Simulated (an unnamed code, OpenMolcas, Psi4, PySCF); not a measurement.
# What PBE and CCSD(T) cost for C2H3F2

C2H3F2 (SMILES [CH2]C(F)F) has 7 atoms, and is taken here as neutral and with spin multiplicity 4, which need not be its ground state. A run at the CCSD(T)/def2-SVPD level (110 basis functions) needed 4.9 min in the unnamed code, on 1 thread of an Arm Neoverse V2.

Neighbour distances: C–F 1.36 Å, C–C 1.47 Å, C–H 1.08 to 1.10 Å. Single points, run with the unnamed code. Settings: unrestricted. Each run used 1 thread of an Arm Neoverse V2.

| Method | Basis | Energy (hartree) | Correlation energy (hartree) | Wall time | Notes |
| --- | --- | --- | --- | --- | --- |
| PBE | def2-SVPD (110 functions) | −276.82674 | – | 38 s |  |
| SVWN5 | def2-SVPD (110 functions) | −275.12440 | – | 14 s |  |
| r²SCAN | def2-SVPD (110 functions) | −276.97196 | – | 82 s |  |
| HF | def2-SVPD (110 functions) | −275.72867 | – | 11 s |  |
| B3LYP | 6-31G* (66 functions) | −277.24991 | – | 13 s |  |
| PBE0 | def2-SVPD (110 functions) | −276.81067 | – | 34 s |  |
| MP2 | def2-SVPD (110 functions) | −276.38257 | −0.65390 | 14 s | 4 frozen orbitals |
| CCSD(T) | def2-SVPD (110 functions) | −276.43548 | −0.70681 | 4.9 min | 4 frozen orbitals |

No ratio to PBE/def2-SVPD is drawn for the higher levels, because of different settings or searches for a lower state. MP2/def2-SVPD gives 93 % of the correlation energy of CCSD(T)/def2-SVPD.

The geometry is the same as above. Single points, computed with PySCF 2.14.0. Settings: unrestricted.

| Method | Basis | Energy (hartree) | Dipole (D) | Hardware | Notes |
| --- | --- | --- | --- | --- | --- |
| PBE | cc-pVTZ (162 functions) | −277.11065 | 2.66 | 1 thread, Arm Neoverse V1 |  |
| B3LYP | 6-31G* (62 functions) | −277.24602 | 1.08 | 1 thread, Arm Neoverse V2 |  |
| B2PLYP | def2-SVPD (110 functions) | −276.85634 | – | 1 thread, Arm Neoverse V2 | 4 frozen orbitals |

No ratio to PBE/cc-pVTZ is drawn for B3LYP/6-31G* or B2PLYP/def2-SVPD, since the runs differ in hardware and settings.

The geometry is the same as above. Single points, run with OpenMolcas 26.06. Settings: def2-SVPD (110 functions); unrestricted. Each run used 1 thread of an Arm Neoverse V2.

| Method | Energy (hartree) | Dipole (D) |
| --- | --- | --- |
| PBE | −276.82674 | 3.15 |
| r²SCAN | −276.97196 | 4.39 |
| HF | −275.72867 | 5.66 |
| B3LYP | −277.09744 | 3.79 |

The geometry is the same as above. Single points, run with Psi4 1.11. Settings: def2-SVPD (110 functions); unrestricted.

| Method | Energy (hartree) | Dipole (D) | Hardware | Notes |
| --- | --- | --- | --- | --- |
| revPBE | −277.02936 | 3.37 | 1 thread, Intel Xeon Platinum 8375C (Ice Lake) |  |
| TPSS | −277.13881 | 3.76 | 1 thread, Intel Xeon Platinum 8375C (Ice Lake) |  |
| CAM-B3LYP | −276.98554 | 1.59 | 1 thread, Intel Xeon 6975P-C (Granite Rapids) | also forces |

No ratio to revPBE is drawn for TPSS or CAM-B3LYP, since the runs differ in hardware or settings.

The CCSD(T)/def2-SVPD run was launched with `dft run run.yaml --threads 1 --pin off --max-ram 3480MiB --events-out events.jsonl --progress --plain --runs-dir runs`.

Times are wall-clock times, each measured once on a shared host, where other jobs can slow it. The times of the unnamed code are those of a development build of December 2026. Unless noted, its times include a search for a lower state from other starts. Results belong to these settings; their convergence is not shown here.
